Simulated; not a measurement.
# The cost of calculations on CH8Si2Te

CH8Si2Te (SMILES [SiH3]C[Te][SiH3]) has 12 atoms, and is taken here as neutral and with spin multiplicity 1. A run at the CCSD(T)/def2-TZVPP level (277 basis functions) took 3.4 min, on 4 threads of an AMD EPYC 7B13 (Zen 3).

Neighbour distances include: Si–Te 2.49 Å, C–Te 2.16 Å, Si–C 1.87 Å, Si–H 1.48 to 1.49 Å. Single points, run with an electronic-structure code. Settings: core potential. Hardware for each run: 4 threads of an AMD EPYC 7B13 (Zen 3).

| Method | Basis | Energy (hartree) | Correlation energy (hartree) | HOMO–LUMO gap (eV) | Dipole (D) | Wall time | Notes |
| --- | --- | --- | --- | --- | --- | --- | --- |
| BLYP-D4 | def2-TZVPP (277 functions) | −889.89358 | – | 3.38 | – | 2.3 s |  |
| revPBE-D4 | def2-TZVPP (277 functions) | −889.90592 | – | 3.45 | – | 2.3 s |  |
| B97M-V | def2-TZVPP (277 functions) | −889.80890 | – | 3.82 | – | 8.0 s |  |
| r²SCAN-D4 | def2-TZVPP (277 functions) | −889.99270 | – | 3.84 | 0.87 | 4.7 s | also forces |
| BHLYP-D4 | def2-TZVPP (277 functions) | −889.89860 | – | 6.95 | – | 3.8 s |  |
| HSE06-D4 | def2-TZVPP (277 functions) | −889.66962 | – | 4.47 | – | 3.7 s |  |
| PBE0-D4 | def2-TZVPP (277 functions) | −889.68840 | – | 5.23 | – | 3.7 s |  |
| PBE-QIDH | def2-TZVPP (277 functions) | −889.34224 | – | – | – | 7.0 s | 15 frozen orbitals |
| MP2 | def2-QZVPP (519 functions) | −888.55460 | −1.09529 | – | – | 23 s | 15 frozen orbitals |
| RPA@PBE | def2-TZVPP (277 functions) | −888.80395 | −1.42573 | – | – | 6.0 s | 15 frozen orbitals |
| CCSD(T) | def2-TZVPP (277 functions) | −888.40160 | −0.96426 | – | – | 3.4 min | 15 frozen orbitals |

At the same numerical settings on the same kind of machine, PBE-QIDH/def2-TZVPP took about 3.1 times as long as BLYP-D4/def2-TZVPP, RPA@PBE/def2-TZVPP about 2.7 times and CCSD(T)/def2-TZVPP about 89 times. No ratio to BLYP-D4/def2-TZVPP is drawn for r²SCAN-D4/def2-TZVPP or MP2/def2-QZVPP, since the runs differ in settings.

The CCSD(T)/def2-TZVPP run was launched with `dft run in.yaml --threads 4 --pin off --events-out ev --progress --plain --max-ram 10444MiB`.

Times are wall-clock times, each measured once on a host shared with other jobs, which makes it rough. The program was a development build of December 2026, and later builds may differ in speed. Unless noted, its times include a search for a lower state from other starts. Results belong to these settings; their convergence is not shown here.
